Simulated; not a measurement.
# WN2H2ClF at 11 levels of theory: results, times and hardware

WN2H2ClF (SMILES [NH]=[W](=[NH])([F])[Cl]) has 7 atoms, and is taken here as neutral and with spin multiplicity 1. A run at the CCSD(T)/def2-TZVPP level (219 basis functions) needed 3.1 min, on 4 threads of an Arm Neoverse V1. Every run below took under five minutes.

Neighbour distances: W–Cl 2.28 Å, W–F 1.87 Å, W–N 1.74 Å, N–H 1.01 Å. Single points, computed with an electronic-structure code. Settings: core potential. Hardware for each run: 4 threads of an Arm Neoverse V1.

| Method | Basis | Energy (hartree) | Correlation energy (hartree) | HOMO–LUMO gap (eV) | Dipole (D) | Wall time | Notes |
| --- | --- | --- | --- | --- | --- | --- | --- |
| LDA | def2-TZVPP (219 functions) | −735.03455 | – | 4.07 | – | 1.5 s |  |
| BLYP-D4 | def2-TZVPP (219 functions) | −738.11233 | – | 4.11 | – | 2.4 s |  |
| B97M-V | def2-TZVPP (219 functions) | −737.95748 | – | 4.62 | – | 11 s |  |
| r²SCAN-D4 | def2-TZVPP (219 functions) | −738.04826 | – | 4.54 | 2.42 | 5.5 s | also forces |
| HSE06-D4 | def2-TZVPP (219 functions) | −737.72995 | – | 5.50 | – | 3.0 s |  |
| PBE0-D4 | def2-TZVPP (219 functions) | −737.74746 | – | 6.27 | – | 2.9 s |  |
| r²SCANh-D4 | def2-TZVPP (219 functions) | −738.00195 | – | 5.34 | – | 5.5 s |  |
| PBE-QIDH | def2-TZVPP (219 functions) | −737.53425 | – | – | – | 6.0 s | 8 frozen orbitals |
| MP2 | def2-QZVPP (382 functions) | −737.15427 | −1.50530 | – | – | 15 s | 8 frozen orbitals |
| RPA@PBE | def2-TZVPP (219 functions) | −737.52533 | −1.98298 | – | – | 6.0 s | 8 frozen orbitals |
| CCSD(T) | def2-TZVPP (219 functions) | −737.02850 | −1.40305 | – | – | 3.1 min | 8 frozen orbitals |

At the same numerical settings on the same kind of machine, PBE-QIDH/def2-TZVPP took about 4.0 times as long as LDA/def2-TZVPP, RPA@PBE/def2-TZVPP about 4.0 times and CCSD(T)/def2-TZVPP about 130 times. No ratio to LDA/def2-TZVPP is drawn for r²SCAN-D4/def2-TZVPP or MP2/def2-QZVPP, since the runs differ in settings.

The CCSD(T)/def2-TZVPP run was launched with `dft run in.yaml --threads 4 --pin off --events-out ev --progress --plain --max-ram 10444MiB`.

Each time is the wall time of a single run on a shared host, where other jobs can slow it. The times of the program are those of a development build of December 2026. Unless noted, its times include a search for a lower state from other starts. The results hold for the settings shown, and need not be converged.
